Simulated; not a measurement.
# Timings for Si2O4: PBE, PBE0 and more

Si2O4 has 6 atoms, and is taken here with a charge of −1 and with spin multiplicity 2. A run at the PBE0-D4/def2-TZVPD level (246 basis functions) finished in 14 s, on 2 threads of an Arm Neoverse V2, building on an earlier run. Every run below took under a minute.

Neighbour distances: Si–Si 2.40 Å, Si–O 1.51 to 1.68 Å. Single points, computed with an electronic-structure code. Settings: def2-TZVPD (246 functions); unrestricted; no search from other starts; started from an earlier run. Each one ran with 2 threads of an Arm Neoverse V2.
- PBE-D4: 7.5 s; energy −879.69595 hartree
- r²SCAN-D4: 19 s; energy −880.09320 hartree
- PBE0-D4: 14 s; energy −879.71819 hartree

No ratio to PBE-D4 is drawn for r²SCAN-D4 or PBE0-D4, because of a start from an earlier run. The highest filled level lies above zero in at least one run, where the extra charge is then held only by the finite basis.

The PBE0-D4 run was launched with `dft run in.yaml --threads 2 --pin off --events-out ev --progress --plain --max-ram 4352MiB`.

Times are wall-clock times, each measured once on a host shared with other jobs, which makes it rough. The times of the program are those of a development build of December 2026. Results belong to these settings; their convergence is not shown here.
